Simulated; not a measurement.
# Hg2CdSe3: results and run times by method

The system is a crystal of composition Hg2CdSe3. A run at the r²SCAN level (12 atoms, 12×12×2 k mesh) finished in 6.4 min, on 4 threads of an Arm Neoverse V2. Every run below took under ten minutes.

Cell: 12 atoms, space group P6_3mc, edges of 4.413, 4.413 and 21.624 Å, angles of 90°, 90° and 120°, 30.39 Å³ per atom. Single points with forces and stress, computed with an electronic-structure code. Settings: no spin polarisation. Each one ran with 4 threads of an Arm Neoverse V2.
- PBE (plane waves to 420 eV with PAW; 6×6×1 mesh): 7.2 s; no gap, pressure 0.0 GPa, largest force 0.006 eV/Å
- r²SCAN (plane waves to 500 eV with PAW; 12×12×2 mesh; also bands on a path, DOS, populations and fields on a grid): 6.4 min; no gap, pressure −1.6 GPa, largest force 0.016 eV/Å

No cost ratio is given, since the runs differ in settings.

The r²SCAN run was launched with `dft run input.yaml --threads 4 --pin off --max-ram 8192MiB --backend cpu --events-out ev --progress --plain --runs-dir out`.

Each time is the wall time of a single run on a shared host, where other jobs can slow it. The times of the program are those of a development build of December 2026. Results belong to these settings; their convergence is not shown here.
